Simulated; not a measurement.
# How long does MP2 take for Ta5Si3?

Ta5Si3 has 8 atoms, and is taken here with a charge of +1 and with spin multiplicity 3, which need not be its ground state. A run at the MP2/def2-TZVP level (311 basis functions) took 98 s, on 4 threads of an Arm Neoverse V2, building on an earlier run. Every run below took under five minutes.

Neighbour distances: Ta–Ta 2.58 to 4.13 Å, Ta–Si 2.52 to 2.76 Å, Si–Si 2.36 to 2.46 Å. Single points, run with an electronic-structure code. Settings: def2-TZVP (311 functions); unrestricted; no search from other starts; core potential; started from an earlier run. Hardware for each run: 4 threads of an Arm Neoverse V2.

| Method | Energy (hartree) | Correlation energy (hartree) | Wall time | Notes |
| --- | --- | --- | --- | --- |
| LDA | −1149.48266 | – | 11 s |  |
| PBE-D4 | −1153.14707 | – | 22 s |  |
| r²SCAN-D4 | −1153.41575 | – | 67 s |  |
| HSE06-D4 | −1152.90839 | – | 59 s |  |
| PBE0-D4 | −1152.92515 | – | 62 s |  |
| MP2 | −1150.54699 | −2.28919 | 98 s | 15 frozen orbitals |

No ratio to PBE-D4 is drawn for the higher levels, because of a start from an earlier run. ⟨S²⟩ of the unrestricted determinant reaches 4.72, against 2.00 for a pure spin state.

The MP2 run was launched with `dft run in.yaml --threads 4 --pin off --events-out ev --progress --plain --max-ram 6963MiB`.

Times are wall-clock times, each measured once on a host shared with other jobs, which makes it rough. The program was a development build of December 2026, and later builds may differ in speed. Results belong to these settings; their convergence is not shown here.
